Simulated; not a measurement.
# What PBE and r²SCAN cost for Mn2S3

The system is a crystal of composition Mn2S3. A run at the r²SCAN level (10 atoms, 6×6×6 k mesh) took 2.5 min, on 2 threads of an Intel Xeon at 2.7 GHz. Every run below took under five minutes.

Cell: 10 atoms, space group R-3c, edges of 6.138, 6.138 and 6.566 Å, angles of 62.1°, 62.1° and 60°, 18.04 Å³ per atom. Single point with forces, stress, Bader charges, populations and fields on a grid, computed with an electronic-structure code. Settings: plane waves to 500 eV with PAW; a 6×6×6 k mesh; spin-polarised. r²SCAN took 2.5 min on 2 threads of an Intel Xeon at 2.7 GHz. Result: no gap, pressure −0.1 GPa, largest force 0.032 eV/Å, net moment 16.00 μB.

Another cell: 10 atoms, space group R-3c, edges of 6.566 Å, angles of 55.7°, 18.04 Å³ per atom. Single point with forces, stress and populations, run with an electronic-structure code. Settings: plane waves to 420 eV with PAW; a 6×6×6 k mesh; spin-polarised. PBE took 61 s on 1 thread of an Arm Neoverse V2. Result: no gap, pressure −2.8 GPa, largest force 0.129 eV/Å, net moment 15.00 μB.

The r²SCAN run was launched with `dft run input.yaml --threads 2 --pin off --max-ram 4096MiB --backend cpu --events-out ev --progress --plain --runs-dir out`.

Times are wall-clock times, each measured once on a host shared with other jobs, which makes it rough. The times of the program are those of a development build of December 2026. With spin, its times can include a search for a lower state. The results hold for the settings shown, and need not be converged.
